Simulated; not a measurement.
Timings for C4H6F3P: HF and r²SCAN

C4H6F3P (SMILES CC(C)=PC(F)(F)F) has 14 atoms, and is taken here as neutral and with spin multiplicity 1. A run at the r²SCAN-D4/def2-SVP level (146 basis functions) needed 2.1 s, on 4 threads of an Arm Neoverse V1. Every run below took under ten seconds.

Neighbour distances: C–P 1.68 to 1.91 Å, C–F 1.34 Å, C–C 1.49 to 1.50 Å, C–H 1.08 to 1.09 Å. Single points, run with an electronic-structure code. Each run used 4 threads of an Arm Neoverse V1.

Method     Basis                     Energy (hartree)  Wall time  Notes
r²SCAN-D4  def2-SVP (146 functions)  −796.20422        2.1 s      no search from other starts
HF         STO-3G (50 functions)     −784.11877        0.22 s

No cost ratio is given, since the runs differ in settings.

The r²SCAN-D4/def2-SVP run was launched with:
    dft run input.yaml --threads 4 --pin off --max-ram 7830MiB --events-out events.jsonl --progress --plain --runs-dir runs

Each time is the wall time of a single run on a host shared with other jobs, which makes it rough. The times of the program are those of a development build of December 2026. Unless noted, its times include a search for a lower state from other starts. Results belong to these settings; their convergence is not shown here.
